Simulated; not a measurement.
# The cost of calculations on C2H4F3Si

C2H4F3Si (SMILES [CH2]C[Si](F)(F)F) has 10 atoms, and is taken here as neutral and with spin multiplicity 2. A run at the CCSD(T)/def2-SVP level (108 basis functions) took 72 s, on 2 threads of an Arm Neoverse V1. Every run below took under five minutes.

Neighbour distances: Si–F 1.60 to 1.61 Å, Si–C 1.85 Å, C–C 1.48 Å, C–H 1.09 to 1.10 Å. Single points, run with an electronic-structure code. Settings: unrestricted. Hardware for each run: 2 threads of an Arm Neoverse V1.
- PBE0 (def2-SVPD, 165 functions; also forces): 11 s; energy −666.92754 hartree, dipole 2.49 D
- MP2 (def2-TZVPP, 253 functions; 10 frozen orbitals): 13 s; energy −666.85381 hartree, correlation energy −1.17485 hartree
- CCSD(T) (def2-SVP, 108 functions; 10 frozen orbitals): 72 s; energy −666.03997 hartree, correlation energy −0.95445 hartree

No ratio to PBE0/def2-SVPD is drawn for MP2/def2-TZVPP or CCSD(T)/def2-SVP, since the runs differ in settings.

Another geometry was used too. Neighbour distances: Si–F 1.59 Å, Si–C 1.89 Å, C–C 1.48 Å, C–H 1.07 to 1.09 Å. Single point, computed with an electronic-structure code. Settings: def2-SVP (108 functions); unrestricted; no search from other starts. r²SCAN-D4 took 3.9 s on 2 threads of an Arm Neoverse V1. Result: energy −667.19867 hartree.

The CCSD(T)/def2-SVP run was launched with `dft run input.yaml --threads 2 --pin off --max-ram 4350MiB --events-out events.jsonl --progress --plain --runs-dir runs`.

Each time is the wall time of a single run on a shared host, where other jobs can slow it. The program was a development build of December 2026, and later builds may differ in speed. Unless noted, its times include a search for a lower state from other starts. The results hold for the settings shown, and need not be converged.
